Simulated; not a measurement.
# The cost of calculations on Ga4N4

The system is a slab of composition Ga4N4. A run at the HSE06 level (8 atoms, 3×3×1 k mesh) finished in 58 s, on 4 threads of an Intel Xeon 6975P-C (Granite Rapids). Every run below took under a minute.

Cell: 8 atoms, edges of 6.261, 6.261 and 19.600 Å, angles of 90°, 90° and 120°. Single points, run with an electronic-structure code. Settings: no spin polarisation. Each run used 4 threads of an Intel Xeon 6975P-C (Granite Rapids).

| Method | Basis | k mesh | Gap (eV) | Largest force (eV/Å) | Wall time | Notes |
| --- | --- | --- | --- | --- | --- | --- |
| PBE | PAW (an earlier set), 420 eV | 6×6×1 | 2.57 | 0.085 | 11 s | also forces and fields on a grid |
| r²SCAN+rVV10 | PAW (an earlier set), 500 eV | 6×6×1 | 2.97 | 0.111 | 50 s | also forces |
| HSE06 | PAW (an earlier set), 420 eV | 3×3×1 | 3.79 | – | 58 s | also fields on a grid |

No ratio to PBE is drawn for r²SCAN+rVV10 or HSE06, since the runs differ in settings.

The HSE06 run was launched with `dft run input.yaml --threads 4 --pin off --max-ram 10240MiB --backend cpu --events-out ev --progress --plain --runs-dir out`.

Times are wall-clock times, each measured once on a shared host, where other jobs can slow it. The program was a development build of December 2026, and later builds may differ in speed. Gaps lie between the cell's highest filled and lowest empty level on the k mesh. The results hold for the settings shown, and need not be converged.
